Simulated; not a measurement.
Timings for CH2MgNNa: r²SCAN, CCSD(T) and more

CH2MgNNa (SMILES C=[N+]1[Na-][Mg]1) has 6 atoms, and is taken here as neutral and with spin multiplicity 1. A run at the CCSD(T)/def2-TZVPP level (154 basis functions) finished in 98 s, on 1 thread of an Arm Neoverse V2. Every run below took under five minutes.

Neighbour distances include: Na–Mg 2.97 Å, Mg–N 2.11 Å, Na–N 2.29 Å, C–N 1.26 Å. Single points, run with an electronic-structure code. Hardware for each run: 1 thread of an Arm Neoverse V2.

Method   Basis                       Energy (hartree)  Correlation energy (hartree)  HOMO–LUMO gap (eV)  Dipole (D)  Wall time  Notes
PBE0     def2-TZVPD (162 functions)  −456.12861        –                             2.37                5.31        7.8 s      also forces
CCSD(T)  def2-TZVPP (154 functions)  −455.74878        −0.78740                      –                   –           98 s       4 frozen orbitals

No cost ratio is given, since the runs differ in settings.

Another geometry was used too. Neighbour distances include: Na–Mg 2.63 Å, Mg–N 2.02 Å, Na–N 2.31 Å, C–N 1.24 Å. Single point, run with an electronic-structure code. Settings: def2-SVP (71 functions); no search from other starts. r²SCAN-D4 took 2.4 s on 1 thread of an Arm Neoverse V2. Result: energy −456.08970 hartree.

The CCSD(T)/def2-TZVPP run was launched with:
    dft run input.yaml --threads 1 --pin off --max-ram 2610MiB --events-out events.jsonl --progress --plain --runs-dir runs

Each time is the wall time of a single run on a host shared with other jobs, which makes it rough. The times of the program are those of a development build of December 2026. Unless noted, its times include a search for a lower state from other starts. Results belong to these settings; their convergence is not shown here.
